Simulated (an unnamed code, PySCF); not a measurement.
# Timings for C3H5F2N: r²SCAN, CCSD(T) and more

C3H5F2N (SMILES CC(=N)C(F)F) has 11 atoms, and is taken here as neutral and with spin multiplicity 1. A run at the CCSD(T)/def2-SVP level (109 basis functions) needed 14 s in the unnamed code, on 2 threads of an Intel Xeon at 2.7 GHz.

Neighbour distances include: C–F 1.36 Å, C–N 1.27 Å, C–C 1.50 to 1.51 Å, N–H 1.03 Å. Single points, computed with the unnamed code. Each one ran with 2 threads of an Intel Xeon at 2.7 GHz.

| Method | Basis | Energy (hartree) | Correlation energy (hartree) | Wall time | Notes |
| --- | --- | --- | --- | --- | --- |
| MP2 | def2-TZVPP (256 functions) | −371.17559 | −1.19222 | 8.4 s | 6 frozen orbitals |
| CCSD(T) | def2-SVP (109 functions) | −370.54294 | −1.00445 | 14 s | 6 frozen orbitals |

No ratio is drawn from the two times, since the runs differ in settings.

Another geometry was used too. Neighbour distances include: C–F 1.36 Å, C–N 1.25 Å, C–C 1.49 to 1.53 Å, N–H 1.02 Å. TDDFT calculation with polarisability, computed with PySCF 2.14.0 (with in-house routines). Settings: def2-SVPD (166 functions); density fitting; PBE0 (6 singlets and 2 triplets). Result: lowest singlet excitation 5.13 eV, HOMO–LUMO gap 7.12 eV.

Another geometry was used too. Neighbour distances include: C–F 1.36 Å, C–N 1.25 Å, C–C 1.49 to 1.52 Å, N–H 1.02 Å. Single point, run with the unnamed code. Settings: def2-SVP (109 functions); no search from other starts. r²SCAN-D4 took 1.7 s on 2 threads of an Intel Xeon at 2.7 GHz. Result: energy −371.28046 hartree.

The CCSD(T)/def2-SVP run was launched with `dft run input.yaml --threads 2 --pin off --max-ram 4350MiB --events-out events.jsonl --progress --plain --runs-dir runs`.

Times are wall-clock times, each measured once on a host shared with other jobs, which makes it rough. The unnamed code was a development build of December 2026, and later builds may differ in speed. Unless noted, its times include a search for a lower state from other starts. Results belong to these settings; their convergence is not shown here.
